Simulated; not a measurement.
# How long does CCSD(T) take for Si2NH7S?

Si2NH7S (SMILES N[SiH2]S[SiH3]) has 11 atoms, and is taken here as neutral and with spin multiplicity 1. A run at the CCSD(T)/def2-TZVPP level (255 basis functions) finished in 1.8 min, on 4 threads of an Arm Neoverse V1. Every run below took under five minutes.

Neighbour distances: Si–S 2.13 to 2.15 Å, Si–N 1.71 Å, Si–H 1.48 to 1.49 Å, N–H 1.01 Å. Single points, run with an electronic-structure code. Hardware for each run: 4 threads of an Arm Neoverse V1.

| Method | Basis | Energy (hartree) | Correlation energy (hartree) | HOMO–LUMO gap (eV) | Dipole (D) | Wall time | Notes |
| --- | --- | --- | --- | --- | --- | --- | --- |
| PBE-D4 | def2-TZVPP (255 functions) | −1035.73136 | – | 5.26 | 1.41 | 2.7 s | also forces |
| r²SCAN-D4 | def2-TZVPP (255 functions) | −1036.16434 | – | 5.98 | 1.38 | 5.5 s | also forces |
| PBE0-D4 | def2-TZVPP (255 functions) | −1035.83113 | – | 7.32 | – | 4.0 s |  |
| ωB97M-V | def2-TZVPP (255 functions) | −1036.17486 | – | 11.09 | 1.31 | 13 s | also forces |
| ωB97X-V | def2-TZVPP (255 functions) | −1036.10639 | – | 11.61 | – | 9.0 s |  |
| B2PLYP | def2-TZVPP (255 functions) | −1035.85702 | – | – | – | 5.5 s | 16 frozen orbitals |
| MP2 | def2-QZVPP (477 functions) | −1034.79569 | −0.69692 | – | – | 31 s | 16 frozen orbitals |
| CCSD(T) | def2-TZVPP (255 functions) | −1034.79830 | −0.73207 | – | – | 1.8 min | 16 frozen orbitals |

On like hardware and at like settings, r²SCAN-D4/def2-TZVPP took about 2.1 times as long as PBE-D4/def2-TZVPP, and ωB97M-V/def2-TZVPP about 4.9 times. No ratio to PBE-D4/def2-TZVPP is drawn for the other higher levels, since the runs differ in settings.

The CCSD(T)/def2-TZVPP run was launched with `dft run in.yaml --threads 4 --pin off --events-out ev --progress --plain --max-ram 10444MiB`.

Each time is the wall time of a single run on a shared host, where other jobs can slow it. The program was a development build of December 2026, and later builds may differ in speed. Unless noted, its times include a search for a lower state from other starts. Results belong to these settings; their convergence is not shown here.
